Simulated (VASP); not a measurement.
# The cost of calculations on BeTe3

The system is a periodic cell of composition BeTe3. A run at the PBE0-D4 level (4 atoms, 4×4×4 k mesh) finished in 44 min in VASP, with 1 MPI rank on an Intel Xeon.

Cell: 4 atoms, edges of 5.193 Å, angles of 109.5°, 26.88 Å³ per atom. Single points with forces and stress, computed with VASP 6.6.1. Settings: a 4×4×4 k mesh; no spin polarisation.
- r²SCAN (plane waves to 660 eV with PAW (Be, Te)): 2.5 min with 1 MPI rank on an AMD EPYC (Zen 5); no gap, pressure −0.1 GPa, largest force 0.060 eV/Å
- PBE0-D4 (plane waves to 520 eV with PAW (Be, Te)): 44 min with 1 MPI rank on an Intel Xeon; no gap, pressure −4.4 GPa, largest force 0.068 eV/Å

No cost ratio is given, since the runs differ in hardware and settings. The times of r²SCAN and PBE0-D4 include a first step with PBE, which took 33 s and 18 s.

Each step of the PBE0-D4 run was launched with `mpirun -np 1 vasp_std > vasp.out`.

Each time is the wall time of a single run on a shared host, where other jobs can slow it. The results hold for the settings shown, and need not be converged.
